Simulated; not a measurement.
# CH6AlFOSi: results and run times by method

CH6AlFOSi has 11 atoms, and is taken here as neutral and with spin multiplicity 1. A run at the r²SCAN-D4/def2-SVP level (108 basis functions) finished in 2.5 s, on 2 threads of an Arm Neoverse V1. Every run below took under ten seconds.

Neighbour distances include: Al–Si 2.73 Å, Al–F 1.66 Å, Si–O 1.73 Å, Al–O 1.91 Å. Single points, run with an electronic-structure code. Each run used 2 threads of an Arm Neoverse V1.

| Method | Basis | Energy (hartree) | Wall time | Notes |
| --- | --- | --- | --- | --- |
| r²SCAN-D4 | def2-SVP (108 functions) | −748.35369 | 2.5 s | no search from other starts |
| HF | STO-3G (39 functions) | −737.51504 | 0.18 s |  |

No cost ratio is given, since the runs differ in settings.

The r²SCAN-D4/def2-SVP run was launched with `dft run input.yaml --threads 2 --pin off --max-ram 4350MiB --events-out events.jsonl --progress --plain --runs-dir runs`.

Each time is the wall time of a single run on a host shared with other jobs, which makes it rough. The times of the program are those of a development build of December 2026. Unless noted, its times include a search for a lower state from other starts. The results hold for the settings shown, and need not be converged.
